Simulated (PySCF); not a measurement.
# What LDA and B3LYP cost for C4H3FOSi

C4H3FOSi (SMILES C#C[SiH2]C(F)=C=O) has 10 atoms, and is taken here as neutral and with spin multiplicity 1. An NMR calculation at the B3LYP/pcSseg-1 level (141 basis functions) finished in 11 s in PySCF, on 1 thread of an Arm Neoverse V1. Every run below took under a minute.

Neighbour distances include: Si–C 1.83 to 1.86 Å, C–F 1.35 Å, C–O 1.16 Å, C–C 1.22 to 1.33 Å. NMR calculations, computed with PySCF 2.14.0 (with in-house routines). Settings: pcSseg-1 (141 functions); density fitting. Each one ran with 1 thread of an Arm Neoverse V1.
- LDA: 13 s; mean C shielding 46.4 ppm, mean H shielding 26.52 ppm, HOMO–LUMO gap 2.35 eV
- KT3: 17 s; mean C shielding 64.5 ppm, mean H shielding 27.23 ppm, HOMO–LUMO gap 2.57 eV
- B3LYP: 11 s; mean C shielding 50.8 ppm, mean H shielding 27.38 ppm, HOMO–LUMO gap 4.37 eV
- LC-ωPBE: 21 s; mean C shielding 55.7 ppm, mean H shielding 27.36 ppm, HOMO–LUMO gap 9.86 eV
- ωB97X-D: 15 s; mean C shielding 55.5 ppm, mean H shielding 27.34 ppm, HOMO–LUMO gap 8.53 eV

On like hardware and at like settings, B3LYP took about 0.84 times as long as LDA. A ratio under one can come from fewer iterations or a quieter host.

Times are wall-clock times, each measured once on a shared host, where other jobs can slow it. The results hold for the settings shown, and need not be converged.
